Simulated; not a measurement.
# What PBE and r²SCAN cost for SrMg3Se4

The system is a crystal of composition SrMg3Se4. A run at the r²SCAN level (8 atoms, 4×4×4 k mesh) finished in 14 s, on 2 threads of an Arm Neoverse V1.

Cell: 8 atoms, space group Pm-3m, edges of 5.741 Å, angles of 90°, 23.65 Å³ per atom. Single points with forces, stress and bands on a path, computed with an electronic-structure code. Settings: a 4×4×4 k mesh; no spin polarisation. Each run used 2 threads of an Arm Neoverse V1.
- PBE (plane waves to 420 eV with PAW): 5.9 s; gap 1.26 eV, pressure 0.9 GPa
- r²SCAN (plane waves to 500 eV with PAW): 14 s; gap 1.90 eV, pressure 0.0 GPa

No ratio is drawn from the two times, since the runs differ in settings.

The r²SCAN run was launched with `dft run input.yaml --threads 2 --pin off --max-ram 3686MiB --backend cpu --events-out ev --progress --plain --runs-dir out`.

Each time is the wall time of a single run on a host shared with other jobs, which makes it rough. The times of the program are those of a development build of December 2026. Gaps are read on the k mesh, which can miss the band edges. Results belong to these settings; their convergence is not shown here.
